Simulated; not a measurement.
# ScZn15HO16: results and run times by method

The system is a supercell of composition ScZn15HO16. A run at the HSE06 level (33 atoms, 1×1×1 shifted k mesh) needed 9.7 s, on one NVIDIA H100 GPU and 4 threads of an AMD EPYC 7R13 (Zen 3). Every run below took under a minute.

Cell: 33 atoms, edges of 6.460, 6.460 and 10.429 Å, angles of 90°, 90° and 120°, 11.42 Å³ per atom. Single points with forces, populations and analysis of states, computed with an electronic-structure code. Settings: a 1×1×1 shifted k mesh; no spin polarisation; symmetry off.

| Method | Basis | Gap (eV) | Largest force (eV/Å) | Wall time | Hardware |
| --- | --- | --- | --- | --- | --- |
| r²SCAN | PAW, 500 eV | 2.86 | 0.143 | 16 s | 4 threads, AMD EPYC 7R13 (Zen 3) |
| HSE06 | PAW, 420 eV | 3.96 | 0.197 | 9.7 s | 1 × NVIDIA H100 + 4 threads, AMD EPYC 7R13 (Zen 3) |

No cost ratio is given, since the runs differ in hardware and settings. At one k point in this cell, the results of HSE06 may be off.

The HSE06 run was launched with `dft run in.yaml --threads 4 --pin off --max-ram 42750MiB --runs-dir r --events-out ev --progress --plain --backend cuda --devices 0, --max-vram 37GiB`.

Each time is the wall time of a single run on a shared host, where other jobs can slow it. Other jobs may have used the GPU too. The program was a development build of December 2026, and later builds may differ in speed. Gaps lie between the cell's highest filled and lowest empty level on the k mesh. The 1×1×1 mesh is coarse, and a denser one would cost more. Results belong to these settings; their convergence is not shown here.
